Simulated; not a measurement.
# The cost of calculations on C2H7S

C2H7S has 10 atoms, and is taken here with a charge of +1 and with spin multiplicity 1. A run at the CCSD(T)/def2-TZVPP level (202 basis functions) took 54 s, on 2 threads of an Arm Neoverse V2.

Neighbour distances: C–S 1.63 Å, C–C 1.49 Å, S–H 1.35 to 1.42 Å, C–H 1.09 Å. Single points, computed with an electronic-structure code. Settings: def2-TZVPP (202 functions). Hardware for each run: 2 threads of an Arm Neoverse V2.

| Method | Energy (hartree) | Correlation energy (hartree) | HOMO–LUMO gap (eV) | Wall time | Notes |
| --- | --- | --- | --- | --- | --- |
| PBE-D4 | −477.95440 | – | – | 2.0 s |  |
| r²SCAN-D4 | −478.15605 | – | – | 4.2 s |  |
| B3LYP-D4 | −478.26459 | – | – | 2.4 s |  |
| PBE0-D4 | −477.99692 | – | 5.43 | 2.6 s |  |
| ωB97M-V | −478.14181 | – | – | 8.0 s |  |
| CCSD(T) | −477.57399 | −0.61556 | – | 54 s | 7 frozen orbitals |

On like hardware and at like settings, r²SCAN-D4 took about 2.1 times as long as PBE-D4, ωB97M-V about 4.0 times and CCSD(T) about 27 times.

The CCSD(T) run was launched with `dft run in.yaml --threads 2 --pin off --events-out ev --progress --plain --max-ram 4352MiB`.

Each time is the wall time of a single run on a host shared with other jobs, which makes it rough. The times of the program are those of a development build of December 2026. Unless noted, its times include a search for a lower state from other starts. The results hold for the settings shown, and need not be converged.
